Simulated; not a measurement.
# Timings for Al49N48: PBE, HSE06 and more

The system is a supercell of composition Al49N48. A run at the HSE06 level (97 atoms, 1×1×1 shifted k mesh) took 12 min, on 7 threads of an Arm Neoverse V2.

Cell: 97 atoms, edges of 9.341, 10.787 and 9.967 Å, angles of 90°, 10.35 Å³ per atom. Single points with forces, populations and analysis of states, computed with an electronic-structure code. Settings: a 1×1×1 shifted k mesh; spin-polarised; symmetry off.
- LDA (plane waves to 420 eV with PAW): 5.3 s on one NVIDIA H100 GPU and 4 threads of an AMD EPYC 7R13 (Zen 3); gap 0.38 eV, largest force 0.112 eV/Å, net moment 1.00 μB
- PBE (plane waves to 420 eV with PAW): 6.3 s on one NVIDIA H100 GPU and 4 threads of an AMD EPYC 7R13 (Zen 3); gap 0.60 eV, largest force 0.184 eV/Å, net moment 1.00 μB
- r²SCAN (plane waves to 500 eV with PAW): 11 s on one NVIDIA H100 GPU and 4 threads of an AMD EPYC 7R13 (Zen 3); gap 1.01 eV, largest force 0.471 eV/Å, net moment 1.00 μB
- HSE06 (plane waves to 420 eV with PAW): 12 min on 7 threads of an Arm Neoverse V2; gap 1.37 eV, largest force 0.468 eV/Å, net moment 1.00 μB
- PBE0 (plane waves to 420 eV with PAW): 53 s on one NVIDIA H100 GPU and 4 threads of an AMD EPYC 7R13 (Zen 3); gap 2.09 eV, largest force 0.492 eV/Å, net moment 1.00 μB

No ratio to PBE is drawn for r²SCAN, HSE06 or PBE0, because of different hardware or settings or searches for a lower state. The gap is 0.77 eV wider with HSE06 than with PBE.

The PBE0 run was launched with `dft run in.yaml --threads 4 --pin off --max-ram 42750MiB --runs-dir r --events-out ev --progress --plain --backend cuda --devices 0, --max-vram 37GiB`.

Each time is the wall time of a single run on a shared host, where other jobs can slow it. Other jobs may have used the GPU too. The program was a development build of December 2026, and later builds may differ in speed. With spin, its times can include a search for a lower state. Gaps lie between the cell's highest filled and lowest empty level on the k mesh. Results belong to these settings; their convergence is not shown here.
